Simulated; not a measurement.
# LiSnH3O: results and run times by method

LiSnH3O has 6 atoms, and is taken here as neutral and with spin multiplicity 1. A run at the CCSD(T)/def2-TZVPP level (142 basis functions) needed 19 s, on 2 threads of an AMD EPYC 7B13 (Zen 3).

Neighbour distances include: Sn–O 2.18 Å, Li–Sn 2.63 Å, Li–O 1.70 Å, Sn–H 1.75 Å. Single points, computed with an electronic-structure code. Settings: def2-TZVPP (142 functions); core potential. Each one ran with 2 threads of an AMD EPYC 7B13 (Zen 3).

| Method | Energy (hartree) | Correlation energy (hartree) | HOMO–LUMO gap (eV) | Wall time | Notes |
| --- | --- | --- | --- | --- | --- |
| PBE-D4 | −298.81829 | – | – | 1.1 s |  |
| r²SCAN-D4 | −298.96495 | – | – | 2.4 s |  |
| B3LYP-D4 | −299.02056 | – | – | 1.5 s |  |
| PBE0-D4 | −298.83044 | – | 4.34 | 1.5 s |  |
| ωB97M-V | −298.83988 | – | – | 4.9 s |  |
| CCSD(T) | −298.13682 | −0.65378 | – | 19 s | 5 frozen orbitals |

At the same numerical settings on the same kind of machine, r²SCAN-D4 took about 2.1 times as long as PBE-D4, ωB97M-V about 4.3 times and CCSD(T) about 16 times.

The CCSD(T) run was launched with `dft run in.yaml --threads 2 --pin off --events-out ev --progress --plain --max-ram 4352MiB`.

Times are wall-clock times, each measured once on a shared host, where other jobs can slow it. The times of the program are those of a development build of December 2026. Unless noted, its times include a search for a lower state from other starts. The results hold for the settings shown, and need not be converged.
